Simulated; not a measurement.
# CHClISi at 2 levels of theory: results, times and hardware

CHClISi (SMILES [CH]=[Si](Cl)I) has 5 atoms, and is taken here as neutral and with spin multiplicity 2. A run at the r²SCAN-D4/def2-SVP level (81 basis functions) finished in 6.3 s, on 1 thread of an Arm Neoverse V2. Every run below took under ten seconds.

Neighbour distances: Si–I 2.47 Å, Si–Cl 2.01 Å, Si–C 1.75 Å, C–H 1.08 Å. Single points, computed with an electronic-structure code. Settings: unrestricted. Hardware for each run: 1 thread of an Arm Neoverse V2.

| Method | Basis | Energy (hartree) | Wall time | Notes |
| --- | --- | --- | --- | --- |
| r²SCAN-D4 | def2-SVP (81 functions) | −1085.82030 | 6.3 s | no search from other starts; core potential |
| HF | STO-3G (51 functions) | −7628.81240 | 2.8 s |  |

No cost ratio is given, since the runs differ in settings. ⟨S²⟩ of the unrestricted determinant reaches 1.51, against 0.75 for a pure spin state.

The r²SCAN-D4/def2-SVP run was launched with `dft run input.yaml --threads 1 --pin off --max-ram 2610MiB --events-out events.jsonl --progress --plain --runs-dir runs`.

Times are wall-clock times, each measured once on a host shared with other jobs, which makes it rough. The program was a development build of December 2026, and later builds may differ in speed. Unless noted, its times include a search for a lower state from other starts. The results hold for the settings shown, and need not be converged.
